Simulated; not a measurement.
# How long does CCSD(T) take for C4H4BClN2?

C4H4BClN2 (SMILES Bc1cncc(Cl)n1) has 12 atoms, and is taken here as neutral and with spin multiplicity 1. A run at the CCSD(T)/def2-SVP level (136 basis functions) took 14 s, on 2 threads of an Intel Xeon 6975P-C (Granite Rapids).

Neighbour distances include: C–Cl 1.74 Å, C–N 1.31 to 1.36 Å, C–C 1.41 Å, B–C 1.56 Å. Single points, computed with an electronic-structure code. Each run used 2 threads of an Intel Xeon 6975P-C (Granite Rapids).
- MP2 (def2-TZVPP, 315 functions; 12 frozen orbitals): 12 s; energy −748.25643 hartree, correlation energy −1.29373 hartree
- CCSD(T) (def2-SVP, 136 functions; 12 frozen orbitals): 14 s; energy −747.61160 hartree, correlation energy −1.13037 hartree

No ratio is drawn from the two times, since the runs differ in settings.

Another geometry was used too. Neighbour distances include: C–Cl 1.72 Å, C–N 1.31 to 1.35 Å, C–C 1.40 Å, B–C 1.56 Å. Single point, run with an electronic-structure code. Settings: def2-SVP (136 functions); no search from other starts. r²SCAN-D4 took 1.8 s on 2 threads of an Intel Xeon 6975P-C (Granite Rapids). Result: energy −748.79153 hartree, HOMO–LUMO gap 2.75 eV.

The CCSD(T)/def2-SVP run was launched with `dft run input.yaml --threads 2 --pin off --max-ram 5220MiB --events-out events.jsonl --progress --plain --runs-dir runs`.

Each time is the wall time of a single run on a shared host, where other jobs can slow it. The program was a development build of December 2026, and later builds may differ in speed. Unless noted, its times include a search for a lower state from other starts. The results hold for the settings shown, and need not be converged.
